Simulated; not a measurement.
What PBE and CCSD(T) cost for Mg2Zn3

Mg2Zn3 has 5 atoms, and is taken here with a charge of −1 and with spin multiplicity 2. A run at the CCSD(T)/def2-SVPD level (144 basis functions) took 1.7 min, on 4 threads of an Intel Xeon Platinum 8488C (Sapphire Rapids), building on an earlier run.

Neighbour distances: Zn–Zn 2.43 to 2.57 Å, Mg–Zn 2.85 to 2.89 Å. Single points, computed with an electronic-structure code. Settings: unrestricted; no search from other starts; started from an earlier run. Each run used 4 threads of an Intel Xeon Platinum 8488C (Sapphire Rapids).

Method    Basis                       Energy (hartree)  Correlation energy (hartree)  Wall time  Notes
BLYP      def2-TZVPD (223 functions)  −5738.67180       –                             6.0 s
PBE       def2-TZVPD (223 functions)  −5737.36872       –                             5.5 s      also forces
r²SCAN    def2-TZVPD (223 functions)  −5738.30186       –                             32 s
HF        def2-TZVPD (223 functions)  −5732.60504       –                             13 s
PBE0      def2-TZVPD (223 functions)  −5737.43909       –                             13 s
PBE-QIDH  def2-TZVPD (223 functions)  −5736.51815       –                             19 s       29 frozen orbitals
MP2       def2-TZVPD (223 functions)  −5734.28224       −1.67720                      13 s       29 frozen orbitals
CCSD(T)   def2-SVPD (144 functions)   −5732.75355       −1.01488                      1.7 min    29 frozen orbitals

No ratio to PBE/def2-TZVPD is drawn for the higher levels, since the runs differ in settings. The highest filled level lies above zero in at least one run, where the extra charge is then held only by the finite basis. ⟨S²⟩ of the unrestricted determinant reaches 1.71, against 0.75 for a pure spin state.

The CCSD(T)/def2-SVPD run was launched with:
    dft run in.yaml --threads 4 --pin off --events-out ev --progress --plain --max-ram 4787MiB

Times are wall-clock times, each measured once on a host shared with other jobs, which makes it rough. The program was a development build of December 2026, and later builds may differ in speed. Results belong to these settings; their convergence is not shown here.
